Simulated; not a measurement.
# The cost of calculations on CH3NSZn

CH3NSZn has 7 atoms, and is taken here as neutral and with spin multiplicity 1. A run at the CCSD(T)/def2-TZVPP level (210 basis functions) finished in 20 s, on 4 threads of an Intel Xeon 6975P-C (Granite Rapids). Every run below took under a minute.

Neighbour distances include: Zn–S 2.57 Å, Zn–C 1.94 Å, C–S 1.67 Å, C–N 1.32 Å. Single points, computed with an electronic-structure code. Each one ran with 4 threads of an Intel Xeon 6975P-C (Granite Rapids).

| Method | Basis | Energy (hartree) | Correlation energy (hartree) | HOMO–LUMO gap (eV) | Dipole (D) | Wall time | Notes |
| --- | --- | --- | --- | --- | --- | --- | --- |
| BLYP-D4 | def2-TZVPP (210 functions) | −2272.35581 | – | 2.85 | – | 0.95 s |  |
| revPBE-D4 | def2-TZVPP (210 functions) | −2272.09067 | – | 2.88 | – | 0.90 s |  |
| B97M-V | def2-TZVPP (210 functions) | −2271.82471 | – | 3.28 | – | 2.8 s |  |
| r²SCAN-D4 | def2-TZVPP (210 functions) | −2272.19796 | – | 3.20 | 4.05 | 1.9 s | also forces |
| HSE06-D4 | def2-TZVPP (210 functions) | −2271.78014 | – | 4.06 | – | 1.6 s |  |
| PBE0-D4 | def2-TZVPP (210 functions) | −2271.79425 | – | 4.83 | – | 1.3 s |  |
| r²SCANh-D4 | def2-TZVPP (210 functions) | −2272.17325 | – | 3.94 | – | 2.2 s |  |
| B2PLYP | def2-TZVPP (210 functions) | −2271.80282 | – | – | – | 2.4 s | 16 frozen orbitals |
| MP2 | def2-QZVPP (374 functions) | −2270.60801 | −1.12752 | – | – | 7.5 s | 16 frozen orbitals |
| RPA@PBE | def2-TZVPP (210 functions) | −2270.86740 | −1.52173 | – | – | 2.0 s | 16 frozen orbitals |
| CCSD(T) | def2-TZVPP (210 functions) | −2270.49544 | −1.07174 | – | – | 20 s | 16 frozen orbitals |

On like hardware and at like settings, B2PLYP/def2-TZVPP took about 0.87 times as long as B97M-V/def2-TZVPP, RPA@PBE/def2-TZVPP about 0.73 times and CCSD(T)/def2-TZVPP about 7.3 times. A ratio under one can come from fewer iterations or a quieter host. No ratio to B97M-V/def2-TZVPP is drawn for MP2/def2-QZVPP, since the runs differ in settings.

Each time is the wall time of a single run on a host shared with other jobs, which makes it rough. The program was a development build of December 2026, and later builds may differ in speed. Unless noted, its times include a search for a lower state from other starts. Results belong to these settings; their convergence is not shown here.
